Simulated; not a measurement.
# The cost of calculations on C4H7NO2

C4H7NO2 has 14 atoms, and is taken here as neutral and with spin multiplicity 1. A geometry optimisation at the r²SCANh-D4/STO-3G level (42 basis functions) needed 5.4 min, on 1 thread of an Arm Neoverse V2.

Neighbour distances at the start include: C–O 1.21 to 1.42 Å, C–N 1.33 Å, C–C 1.48 to 1.53 Å, O–H 0.95 Å. Geometry optimisations, run with an electronic-structure code.
- LDA (6-31G*, 119 functions): 57 s on 2 threads of an Arm Neoverse V1; energy −358.82989 hartree, dipole 2.99 D
- r²SCANh-D4 (STO-3G, 42 functions; unrestricted): 5.4 min on 1 thread of an Arm Neoverse V2; energy −356.90670 hartree, dipole 2.72 D

No cost ratio is given, since the runs differ in hardware and settings.

The r²SCANh-D4/STO-3G run was launched with `dft run input.yaml --threads 1 --pin off --max-ram 2048MiB --backend cpu --events-out ev --progress --plain --runs-dir out`.

Times are wall-clock times, each measured once on a host shared with other jobs, which makes it rough. The times of the program are those of a development build of December 2026. Unless noted, its times include a search for a lower state from other starts. The results hold for the settings shown, and need not be converged.
